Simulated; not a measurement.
# What PBE and r²SCAN cost for TiFe

The system is a crystal of composition TiFe. A relaxation of cell and atoms at the r²SCAN level (2 atoms, 8×8×6 k mesh) finished in 3.6 min, on 2 threads of an Arm Neoverse N1. Every run below took under five minutes.

Starting cell: 2 atoms, space group P4/mmm, edges of 2.884, 2.884 and 4.174 Å, angles of 90°, 17.36 Å³ per atom. Relaxation of cell and atoms, computed with an electronic-structure code. Further output: populations. Settings: plane waves to 500 eV with PAW; an 8×8×6 k mesh; spin-polarised. r²SCAN took 3.6 min on 2 threads of an Arm Neoverse N1. Result: relaxed volume 12.71 Å³/atom, no gap.

Starting cell: 2 atoms, space group P4/mmm, edges of 3.311, 3.311 and 2.551 Å, angles of 90°, 13.98 Å³ per atom. Relaxation of cell and atoms, computed with an electronic-structure code. Further output: populations. Settings: plane waves to 420 eV with PAW; a 6×6×8 k mesh; spin-polarised. PBE took 20 s on 1 thread of an Arm Neoverse V2. Result: relaxed volume 14.67 Å³/atom, no gap, net moment 1.02 μB.

The r²SCAN run was launched with `dft run input.yaml --threads 2 --pin off --max-ram 5120MiB --backend cpu --events-out ev --progress --plain --runs-dir out`.

Times are wall-clock times, each measured once on a shared host, where other jobs can slow it. The times of the program are those of a development build of December 2026. With spin, its times can include a search for a lower state. Some runs may not have reached the lowest state. Results belong to these settings; their convergence is not shown here.
